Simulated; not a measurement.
# Timings for NaMgSiH2F: PBE, CCSD(T) and more

NaMgSiH2F has 6 atoms, and is taken here as neutral and with spin multiplicity 1. A run at the CCSD(T)/def2-TZVPP level (165 basis functions) needed 71 s, on 2 threads of an Arm Neoverse V2.

Neighbour distances include: Mg–Si 2.72 Å, Na–Si 2.84 Å, Na–Mg 3.41 Å, Mg–F 1.88 Å. Single points, run with an electronic-structure code. Settings: def2-TZVPP (165 functions). Hardware for each run: 2 threads of an Arm Neoverse V2.

| Method | Energy (hartree) | Correlation energy (hartree) | HOMO–LUMO gap (eV) | Wall time | Notes |
| --- | --- | --- | --- | --- | --- |
| PBE-D4 | −752.49200 | – | – | 3.3 s |  |
| r²SCAN-D4 | −752.84957 | – | – | 6.0 s |  |
| B3LYP-D4 | −753.04670 | – | – | 3.6 s |  |
| PBE0-D4 | −752.55202 | – | 1.82 | 3.6 s |  |
| ωB97M-V | −752.90306 | – | – | 18 s |  |
| CCSD(T) | −751.87312 | −0.79986 | – | 71 s | 8 frozen orbitals |

With matching settings and hardware, r²SCAN-D4 took about 1.8 times as long as PBE-D4, ωB97M-V about 5.5 times and CCSD(T) about 22 times.

The CCSD(T) run was launched with `dft run in.yaml --threads 2 --pin off --events-out ev --progress --plain --max-ram 4352MiB`.

Times are wall-clock times, each measured once on a shared host, where other jobs can slow it. The times of the program are those of a development build of December 2026. Unless noted, its times include a search for a lower state from other starts. The results hold for the settings shown, and need not be converged.
